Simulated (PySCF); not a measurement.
# C6H6F3P: results and run times by method

C6H6F3P (SMILES C#CCP(C=C)C(F)(F)F) has 16 atoms, and is taken here as neutral and with spin multiplicity 1. An NMR calculation at the PBE0/pcSseg-1 level (207 basis functions) took 36 s in PySCF, on 1 thread of an Arm Neoverse V1.

Neighbour distances: C–P 1.82 to 1.89 Å, C–F 1.34 Å, C–C 1.21 to 1.45 Å, C–H 1.07 to 1.10 Å. NMR calculations, computed with PySCF 2.14.0 (with in-house routines). Settings: pcSseg-1 (207 functions); density fitting. Hardware for each run: 1 thread of an Arm Neoverse V1.

| Method | Mean C shielding (ppm) | Mean H shielding (ppm) | HOMO–LUMO gap (eV) | Wall time | Notes |
| --- | --- | --- | --- | --- | --- |
| B97-2 | 88.7 | 26.98 | 6.18 | 33 s |  |
| PBE0 | 86.6 | 26.59 | 6.52 | 36 s | continuum solvent, dimethylsulfoxide |

No cost ratio is given, since the runs differ in settings.

Times are wall-clock times, each measured once on a host shared with other jobs, which makes it rough. The results hold for the settings shown, and need not be converged.
